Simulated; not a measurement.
# Timings for CH3FSi: PBE, CCSD(T) and more

CH3FSi has 6 atoms, and is taken here as neutral and with spin multiplicity 1. A run at the CCSD(T)/def2-TZVP level (117 basis functions) took 10 s, on 1 thread of an Arm Neoverse V1.

Neighbour distances: Si–F 1.62 Å, Si–C 1.69 Å, Si–H 1.47 Å, C–H 1.09 Å. Single points, computed with an electronic-structure code. Settings: def2-TZVP (117 functions). Hardware for each run: 1 thread of an Arm Neoverse V1.

| Method | Energy (hartree) | Correlation energy (hartree) | Wall time | Notes |
| --- | --- | --- | --- | --- |
| BLYP | −429.29090 | – | 1.5 s |  |
| PBE | −429.01537 | – | 1.6 s |  |
| r²SCAN | −429.22249 | – | 3.6 s |  |
| HF | −428.05244 | – | 0.79 s |  |
| B3LYP | −429.34113 | – | 2.1 s |  |
| CAM-B3LYP | −429.27578 | – | 2.1 s |  |
| ωB97M-V | −429.24713 | – | 7.2 s |  |
| B2PLYP | −429.10426 | – | 3.6 s | 7 frozen orbitals |
| MP2 | −428.57934 | −0.52690 | 1.4 s | 7 frozen orbitals |
| RPA@PBE | −428.86737 | −0.85393 | 4.5 s | 7 frozen orbitals |
| CCSD(T) | −428.62302 | −0.57058 | 10 s | 7 frozen orbitals |

On like hardware and at like settings, ωB97M-V took about 4.5 times as long as PBE, B2PLYP about 2.2 times and MP2 about 0.85 times. A ratio under one can come from fewer iterations or a quieter host. No ratio to PBE is drawn for RPA@PBE or CCSD(T), since the runs differ in settings. MP2 gives 92 % of the correlation energy of CCSD(T).

The CCSD(T) run was launched with `dft run molecule.yaml --threads 1 --pin off --max-ram 3480MiB --events-out events.jsonl --progress --plain --runs-dir runs`.

Each time is the wall time of a single run on a shared host, where other jobs can slow it. The times of the program are those of a development build of December 2026. Unless noted, its times include a search for a lower state from other starts. The results hold for the settings shown, and need not be converged.
